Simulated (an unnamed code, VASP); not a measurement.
# What r²SCAN cost for Cs3KH4

The system is a periodic cell of composition Cs3KH4. A relaxation of cell and atoms at the r²SCAN+rVV10 level (8 atoms, 4×4×4 k mesh) needed 1.7 h in VASP, with 1 MPI rank on an Intel Xeon (Emerald Rapids).

Starting cell: 8 atoms, edges of 6.125, 5.059 and 8.879 Å, angles of 90°, 34.39 Å³ per atom. Relaxation of cell and atoms, computed with VASP 6.6.1. Settings: plane waves to 550 eV with PAW (Cs_sv, H, K_sv); a 4×4×4 k mesh; no spin polarisation. r²SCAN+rVV10 took 1.7 h with 1 MPI rank on an Intel Xeon (Emerald Rapids). Result: relaxed volume 35.36 Å³/atom, gap 2.93 eV.

The time of r²SCAN+rVV10 includes a first relaxation with PBE, which took 20 min.

Starting cell: 8 atoms, space group Pm, edges of 7.026, 4.359 and 7.547 Å, angles of 90°, 28.89 Å³ per atom. Relaxation of cell and atoms, run with the unnamed code. Settings: plane waves to 420 eV with PAW; a 4×6×4 k mesh; no spin polarisation; PBEsol. Result: relaxed volume 34.39 Å³/atom, gap 2.66 eV.

Each step of the r²SCAN+rVV10 run was launched with `mpirun -np 1 vasp_std > vasp.out`.

Times are wall-clock times, each measured once on a shared host, where other jobs can slow it. Gaps are read on the k mesh, which can miss the band edges. Results belong to these settings; their convergence is not shown here.
